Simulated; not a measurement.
# Timings for CH5BOS: LDA, CCSD(T) and more

CH5BOS (SMILES CSBO) has 9 atoms, and is taken here as neutral and with spin multiplicity 1. A run at the CCSD(T)/def2-TZVPP level (205 basis functions) finished in 57 s, on 2 threads of an Arm Neoverse V2. Every run below took under a minute.

Neighbour distances include: C–S 1.81 Å, B–S 1.79 Å, B–O 1.36 Å, O–H 0.96 Å. Single points, run with an electronic-structure code. Each one ran with 2 threads of an Arm Neoverse V2.

| Method | Basis | Energy (hartree) | Correlation energy (hartree) | HOMO–LUMO gap (eV) | Dipole (D) | Wall time | Notes |
| --- | --- | --- | --- | --- | --- | --- | --- |
| LDA | def2-TZVPP (205 functions) | −536.93965 | – | 4.95 | – | 1.1 s |  |
| BLYP-D4 | def2-TZVPP (205 functions) | −539.48318 | – | 5.06 | – | 1.8 s |  |
| B97M-V | def2-TZVPP (205 functions) | −539.41172 | – | 5.72 | – | 9.0 s |  |
| r²SCAN-D4 | def2-TZVPP (205 functions) | −539.41805 | – | 5.64 | 2.17 | 4.3 s | also forces |
| HSE06-D4 | def2-TZVPP (205 functions) | −539.20774 | – | 6.41 | – | 2.5 s |  |
| PBE0-D4 | def2-TZVPP (205 functions) | −539.22325 | – | 7.19 | – | 2.4 s |  |
| r²SCAN0-D4 | def2-TZVPP (205 functions) | −539.39863 | – | 7.55 | – | 4.2 s |  |
| PBE-QIDH | def2-TZVPP (205 functions) | −539.11409 | – | – | – | 4.1 s | 8 frozen orbitals |
| MP2 | def2-QZVPP (391 functions) | −538.76858 | −0.74806 | – | – | 16 s | 8 frozen orbitals |
| RPA@PBE | def2-TZVPP (205 functions) | −539.10692 | −1.14963 | – | – | 4.5 s | 8 frozen orbitals |
| CCSD(T) | def2-TZVPP (205 functions) | −538.76533 | −0.76285 | – | – | 57 s | 8 frozen orbitals |

On like hardware and at like settings, PBE-QIDH/def2-TZVPP took about 3.7 times as long as LDA/def2-TZVPP, RPA@PBE/def2-TZVPP about 4.1 times and CCSD(T)/def2-TZVPP about 52 times. No ratio to LDA/def2-TZVPP is drawn for r²SCAN-D4/def2-TZVPP or MP2/def2-QZVPP, since the runs differ in settings.

The CCSD(T)/def2-TZVPP run was launched with `dft run in.yaml --threads 2 --pin off --events-out ev --progress --plain --max-ram 4352MiB`.

Each time is the wall time of a single run on a host shared with other jobs, which makes it rough. The program was a development build of December 2026, and later builds may differ in speed. Unless noted, its times include a search for a lower state from other starts. The results hold for the settings shown, and need not be converged.
